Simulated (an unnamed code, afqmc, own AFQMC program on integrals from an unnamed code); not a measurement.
# The cost of calculations on BSiH6

BSiH6 has 8 atoms, and is taken here as neutral and with spin multiplicity 2. A run at the CCSD(T)/def2-QZVPP level (307 basis functions) took 73 s in the unnamed code, on one NVIDIA H100 GPU and 1 thread of an AMD EPYC 7R13 (Zen 3).

Neighbour distances: Si–H 1.49 to 1.66 Å, B–H 1.19 to 1.36 Å. The geometry need not be a minimum. Single points, run with the unnamed code.

| Method | Basis | Energy (hartree) | Correlation energy (hartree) | Wall time | Hardware | Notes |
| --- | --- | --- | --- | --- | --- | --- |
| PBE | cc-pVDZ (62 functions) | −317.57938 | – | 4.8 s | 1 thread, AMD EPYC 7R13 (Zen 3) | unrestricted |
| r²SCAN | cc-pVDZ (62 functions) | −317.74121 | – | 9.5 s | 1 thread, AMD EPYC 7R13 (Zen 3) | unrestricted |
| HF | cc-pVDZ (62 functions) | −316.95995 | – | 0.97 s | 1 thread, AMD EPYC 7R13 (Zen 3) | unrestricted |
| B3LYP | cc-pVDZ (62 functions) | −317.82479 | – | 4.7 s | 1 thread, AMD EPYC 7R13 (Zen 3) | unrestricted |
| PBE0 | cc-pVDZ (62 functions) | −317.62244 | – | 5.5 s | 1 thread, AMD EPYC 7R13 (Zen 3) | unrestricted |
| ωB97M-V | cc-pVDZ (62 functions) | −317.71824 | – | 8.5 s | 1 thread, AMD EPYC 7R13 (Zen 3) | unrestricted |
| B2PLYP | cc-pVDZ (62 functions) | −317.61430 | – | 3.4 s | 1 thread, AMD EPYC 7R13 (Zen 3) | 6 frozen orbitals; unrestricted |
| RPA@PBE | cc-pVDZ (62 functions) | −317.37518 | −0.44354 | 6.5 s | 1 thread, AMD EPYC 7R13 (Zen 3) | 6 frozen orbitals; unrestricted |
| MRCISD+Q(3,3) | cc-pVDZ (62 functions) | −317.21472 | – | 5.5 s | 1 × NVIDIA H100 + 2 threads, AMD EPYC 7R13 (Zen 3) | frozen core; restricted open-shell |
| CCSD(T) | cc-pVDZ (62 functions) | −317.21549 | −0.25554 | 7.0 s | 1 thread, AMD EPYC 7R13 (Zen 3) | 6 frozen orbitals; unrestricted |
| CCSD(T) | def2-QZVPP (307 functions) | −317.30690 | −0.31452 | 73 s | 1 × NVIDIA H100 + 1 thread, AMD EPYC 7R13 (Zen 3) | 6 frozen orbitals; unrestricted |
| CCSDT(Q) | cc-pVDZ (62 functions) | −317.21684 | −0.25689 | 8.5 s | 1 × NVIDIA H100 + 2 threads, AMD EPYC 7R13 (Zen 3) | 6 frozen orbitals; unrestricted |

No ratio to PBE/cc-pVDZ is drawn for the higher levels, because of different hardware or settings or searches for a lower state. CCSDT(Q)/cc-pVDZ lies 1.35 millihartree below CCSD(T)/cc-pVDZ.

The geometry is the same as above. Single point, computed with afqmc (an in-house AFQMC program). Settings: cc-pVDZ (62 functions); unrestricted; 13 correlated electrons; integrals made beforehand. AFQMC/HF (phaseless, with the HF trial state; statistical error 0.72 millihartree) result: energy −317.21678 hartree.

The CCSD(T)/def2-QZVPP run was launched with `dft run in.yaml --threads 1 --pin off --events-out ev --progress --plain --max-ram 16896MiB --backend cuda --devices 0, --max-vram 18GiB`.

Each time is the wall time of a single run on a shared host, where other jobs can slow it. Other jobs may have used the GPU too. The times of the unnamed code are those of a development build of December 2026. Unless noted, its times include a search for a lower state from other starts. The results hold for the settings shown, and need not be converged.
